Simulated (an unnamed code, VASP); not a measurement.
# How long does PBE0 take for MgAl?

The system is a crystal of composition MgAl. A run at the PBE0 level (2 atoms, 8×8×6 k mesh) needed 30 s in the unnamed code, on 2 threads of an Arm Neoverse V1.

Cell: 2 atoms, space group P4/mmm, edges of 3.000, 3.000 and 4.176 Å, angles of 90°, 18.80 Å³ per atom. Single points with forces and stress, computed with VASP 6.6.1. Settings: no spin polarisation.
- LDA (plane waves to 600 eV with PAW (Al, Mg); 6×6×4 mesh): no gap, pressure −1.9 GPa
- PBEsol (plane waves to 600 eV with PAW (Al, Mg); 6×6×4 mesh): no gap, pressure 0.2 GPa
- r²SCAN (plane waves to 660 eV with PAW (Al, Mg); 6×6×4 mesh): no gap, pressure −0.1 GPa
- r²SCAN (plane waves to 660 eV with PAW (Al, Mg); 9×9×7 mesh; also fields on a grid): no gap, pressure 0.0 GPa

Another cell: 2 atoms, space group P4/mmm, edges of 3.008, 3.008 and 4.263 Å, angles of 90°, 19.29 Å³ per atom. Single point with forces, stress, DOS and populations, computed with the unnamed code. Settings: plane waves to 420 eV with PAW; an 8×8×6 k mesh; no spin polarisation. PBE0 took 30 s on 2 threads of an Arm Neoverse V1. Result: no gap, pressure −0.8 GPa.

The PBE0 run was launched with `dft run input.yaml --threads 2 --pin off --max-ram 5120MiB --backend cpu --events-out ev --progress --plain --runs-dir out`.

Each time is the wall time of a single run on a host shared with other jobs, which makes it rough. The unnamed code was a development build of December 2026, and later builds may differ in speed. The results hold for the settings shown, and need not be converged.
